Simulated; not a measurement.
# Al2H4S: results and run times by method

Al2H4S has 7 atoms, and is taken here as neutral and with spin multiplicity 1. A run at the CCSD(T)/def2-TZVPP level (182 basis functions) finished in 21 s, on 2 threads of an Intel Xeon Platinum 8175M (Skylake).

Neighbour distances: Al–S 2.60 Å, Al–Al 2.58 Å, S–H 1.34 to 1.35 Å, Al–H 1.62 Å. Single points, run with an electronic-structure code. Settings: def2-TZVPP (182 functions). Each one ran with 2 threads of an Intel Xeon Platinum 8175M (Skylake).

| Method | Energy (hartree) | Correlation energy (hartree) | HOMO–LUMO gap (eV) | Wall time | Notes |
| --- | --- | --- | --- | --- | --- |
| PBE-D4 | −884.96430 | – | – | 2.3 s |  |
| r²SCAN-D4 | −885.31856 | – | – | 3.6 s |  |
| B3LYP-D4 | −885.48396 | – | – | 2.7 s |  |
| PBE0-D4 | −885.03848 | – | 2.63 | 2.9 s |  |
| ωB97M-V | −885.33149 | – | – | 9.0 s |  |
| CCSD(T) | −884.05480 | −0.41836 | – | 21 s | 15 frozen orbitals |

With matching settings and hardware, r²SCAN-D4 took about 1.6 times as long as PBE-D4, ωB97M-V about 3.9 times and CCSD(T) about 9.1 times.

The CCSD(T) run was launched with `dft run in.yaml --threads 2 --pin off --events-out ev --progress --plain --max-ram 4352MiB`.

Each time is the wall time of a single run on a host shared with other jobs, which makes it rough. The program was a development build of December 2026, and later builds may differ in speed. Unless noted, its times include a search for a lower state from other starts. The results hold for the settings shown, and need not be converged.
